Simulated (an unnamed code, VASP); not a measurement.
# KSi2Sb3: results and run times by method

The system is a crystal of composition KSi2Sb3. A relaxation of cell and atoms at the r²SCAN+rVV10 level (6 atoms, 12×12×2 k mesh) took 73 min in VASP, with 1 MPI rank on an AMD EPYC (Zen 5).

Starting cell: 6 atoms, space group P-3m1, edges of 3.889, 3.889 and 12.029 Å, angles of 90°, 90° and 120°, 26.26 Å³ per atom. Relaxation of cell and atoms, computed with VASP 6.6.1. Settings: plane waves to 600 eV with PAW (K_sv, Sb, Si); a 12×12×2 k mesh; no spin polarisation. r²SCAN+rVV10 took 73 min with 1 MPI rank on an AMD EPYC (Zen 5). Result: relaxed volume 26.78 Å³/atom, no gap.

The time of r²SCAN+rVV10 includes a first step with PBE, which took 94 s.

Starting cell: 6 atoms, space group P1, edges of 3.882, 3.935 and 11.882 Å, angles of 90°, 90.3° and 121°, 25.95 Å³ per atom. Relaxation of cell and atoms, computed with the unnamed code. Settings: plane waves to 420 eV with PAW; a 6×6×2 k mesh; no spin polarisation; PBEsol. Result: relaxed volume 26.28 Å³/atom, no gap.

Each step of the r²SCAN+rVV10 run was launched with `mpirun -np 1 vasp_std > vasp.out`.

Times are wall-clock times, each measured once on a host shared with other jobs, which makes it rough. The unnamed code was a development build of December 2026. The results hold for the settings shown, and need not be converged.
